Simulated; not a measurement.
# How long does HSE06 take for In3GaAs4?

The system is a crystal of composition In3GaAs4. A run at the HSE06 level (8 atoms, 4×4×4 k mesh) needed 5.8 min, on 4 threads of an Arm Neoverse V2. Every run below took under ten minutes.

Cell: 8 atoms, space group I-42m, edges of 7.340 Å, angles of 131.8°, 131.8° and 70.6°, 26.95 Å³ per atom. Single points with forces, stress and bands on a path, run with an electronic-structure code. Settings: no spin polarisation. Each run used 4 threads of an Arm Neoverse V2.

| Method | Basis | k mesh | Gap (eV) | Pressure (GPa) | Largest force (eV/Å) | Wall time | Notes |
| --- | --- | --- | --- | --- | --- | --- | --- |
| PBE | PAW, 420 eV | 6×6×6 | none | 2.2 | 0.016 | 30 s | also fields on a grid |
| r²SCAN | PAW, 500 eV | 6×6×6 | 0.23 | 0.0 | 0.003 | 29 s |  |
| HSE06 | PAW, 420 eV | 4×4×4 | 0.52 | 0.1 | 0.061 | 5.8 min |  |

No ratio to PBE is drawn for r²SCAN or HSE06, since the runs differ in settings.

Starting cell: 8 atoms, space group I-42m, edges of 7.437 Å, angles of 131.8°, 131.8° and 70.6°, 28.02 Å³ per atom. Relaxation of cell and atoms, computed with an electronic-structure code. Settings: plane waves to 500 eV with PAW; a 6×6×6 k mesh; no spin polarisation. r²SCAN took 98 s on 4 threads of an Arm Neoverse V2. Result: relaxed volume 26.95 Å³/atom, gap 0.23 eV.

The HSE06 run was launched with `dft run input.yaml --threads 4 --pin off --max-ram 6451MiB --backend cpu --events-out ev --progress --plain --runs-dir out`.

Each time is the wall time of a single run on a host shared with other jobs, which makes it rough. The program was a development build of December 2026, and later builds may differ in speed. Gaps are read on the k mesh, which can miss the band edges. The results hold for the settings shown, and need not be converged.
